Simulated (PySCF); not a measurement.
# What PBE and M06-L cost for C16H16Nd

C16H16Nd has 33 atoms, and is taken here with a charge of −1 and with spin multiplicity 1. A run at the M06-L level (337 basis functions) finished in 62 s in PySCF, on 8 threads of an Arm Neoverse V1, building on an earlier run. Every run below took under five minutes.

Neighbour distances: Nd–C 2.76 Å, C–C 1.42 Å, C–H 1.10 Å. Single points with forces, computed with PySCF 2.14.0. Settings: Nd lcecp-1-SVP with ECP49, C def2-SVP, H def2-SVP (337 functions); density fitting; 3 f electrons in the core, outside the multiplicity; started from an earlier run. Hardware for each run: 8 threads of an Arm Neoverse V1.

| Method | Energy (hartree) | HOMO–LUMO gap (eV) | Wall time |
| --- | --- | --- | --- |
| PBE | −652.11745 | 2.38 | 35 s |
| revPBE | −652.77474 | 2.42 | 35 s |
| M06-L | −652.83523 | 2.55 | 62 s |

No ratio to PBE is drawn for M06-L, because of a start from an earlier run.

The M06-L run was launched with `OMP_NUM_THREADS=8 python run.py`.

Times are wall-clock times, each measured once on a host shared with other jobs, which makes it rough. The results hold for the settings shown, and need not be converged.
